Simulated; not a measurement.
# Timings for CHBS: PBE, CCSD(T) and more

CHBS has 4 atoms, and is taken here as neutral and with spin multiplicity 1. A run at the CCSD(T)/def2-TZVPP level (118 basis functions) needed 10 s, on 2 threads of an Arm Neoverse V2. Every run below took under a minute.

Neighbour distances: C–S 1.56 Å, B–C 1.38 Å, B–H 1.17 Å. Single points, computed with an electronic-structure code. Settings: def2-TZVPP (118 functions). Hardware for each run: 2 threads of an Arm Neoverse V2.

| Method | Energy (hartree) | Correlation energy (hartree) | HOMO–LUMO gap (eV) | Wall time | Notes |
| --- | --- | --- | --- | --- | --- |
| PBE-D4 | −461.40401 | – | – | 9.0 s |  |
| r²SCAN-D4 | −461.59142 | – | – | 22 s |  |
| B3LYP-D4 | −461.69116 | – | – | 11 s |  |
| PBE0-D4 | −461.43524 | – | 1.54 | 10 s |  |
| ωB97M-V | −461.61374 | – | – | 53 s |  |
| CCSD(T) | −461.03231 | −0.45557 | – | 10 s | 7 frozen orbitals |

With matching settings and hardware, r²SCAN-D4 took about 2.4 times as long as PBE-D4, ωB97M-V about 5.9 times and CCSD(T) about 1.1 times.

The CCSD(T) run was launched with `dft run in.yaml --threads 2 --pin off --events-out ev --progress --plain --max-ram 4352MiB`.

Times are wall-clock times, each measured once on a host shared with other jobs, which makes it rough. The program was a development build of December 2026, and later builds may differ in speed. Unless noted, its times include a search for a lower state from other starts. Results belong to these settings; their convergence is not shown here.
